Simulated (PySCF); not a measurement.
# The cost of calculations on C6H12AlOP

C6H12AlOP (SMILES C#C[P+]1([AlH3-])CCOCC1) has 21 atoms, and is taken here as neutral and with spin multiplicity 1. An NMR calculation at the B3LYP/pcSseg-1 level (227 basis functions) finished in 44 s in PySCF, on 1 thread of an Arm Neoverse V2. Every run below took under a minute.

Neighbour distances include: Al–P 2.50 Å, C–P 1.75 to 1.84 Å, C–O 1.40 Å, C–C 1.21 to 1.53 Å. NMR calculations, run with PySCF 2.14.0 (with in-house routines). Settings: pcSseg-1 (227 functions); density fitting. Each one ran with 1 thread of an Arm Neoverse V2.
- B3LYP: 44 s; mean C shielding 117.3 ppm, mean H shielding 28.29 ppm, HOMO–LUMO gap 6.20 eV
- PBE0 (continuum solvent, chloroform; also field gradients): 51 s; mean C shielding 123.0 ppm, mean H shielding 28.09 ppm, HOMO–LUMO gap 6.98 eV

No ratio is drawn from the two times, since the runs differ in settings.

Each time is the wall time of a single run on a host shared with other jobs, which makes it rough. Results belong to these settings; their convergence is not shown here.
